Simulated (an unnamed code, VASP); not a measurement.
# MnBr2 at 3 levels of theory: results, times and hardware

The system is a crystal of composition MnBr2. A run at the r²SCAN level (3 atoms, 8×8×8 k mesh) finished in 42 s in the unnamed code, on 2 threads of an Intel Xeon Platinum 8259CL (Cascade Lake).

Cell: 3 atoms, space group R-3m, edges of 6.972 Å, angles of 32.3°, 28.62 Å³ per atom. Single points with forces and stress, computed with the unnamed code. Settings: spin-polarised.

| Method | Basis | k mesh | Gap (eV) | Pressure (GPa) | Largest force (eV/Å) | Net moment (μB) | Wall time | Hardware | Notes |
| --- | --- | --- | --- | --- | --- | --- | --- | --- | --- |
| PBE | PAW, 420 eV | 12×12×12 | 1.50 | 0.5 | 0.018 | 5.00 | 1.7 min | 1 thread, Intel Xeon Platinum 8488C (Sapphire Rapids) | also populations and analysis of states |
| r²SCAN | PAW, 500 eV | 8×8×8 | 2.60 | −0.1 | 0.017 | 5.00 | 42 s | 2 threads, Intel Xeon Platinum 8259CL (Cascade Lake) | also bands on a path and band characters |

No cost ratio is given, since the runs differ in hardware and settings.

Starting cell: 3 atoms, space group R-3m, edges of 3.959, 3.959 and 6.707 Å, angles of 107.2°, 90° and 120°, 28.54 Å³ per atom. Relaxation of cell and atoms, computed with VASP 6.6.1. Settings: plane waves to 550 eV with PAW (Br, Mn_pv); a 6×6×6 k mesh; no spin polarisation; r²SCAN+U (U = 4.63 eV on Mn). Result: relaxed volume 25.32 Å³/atom, no gap.

r²SCAN+U includes a first relaxation with PBE.

The r²SCAN run was launched with `dft run input.yaml --threads 2 --pin off --max-ram 5632MiB --backend cpu --events-out ev --progress --plain --runs-dir out`.

Times are wall-clock times, each measured once on a host shared with other jobs, which makes it rough. The unnamed code was a development build of December 2026, and later builds may differ in speed. With spin, its times can include a search for a lower state. Gaps are read on the k mesh, which can miss the band edges. Some runs may not have reached the lowest state. Results belong to these settings; their convergence is not shown here.
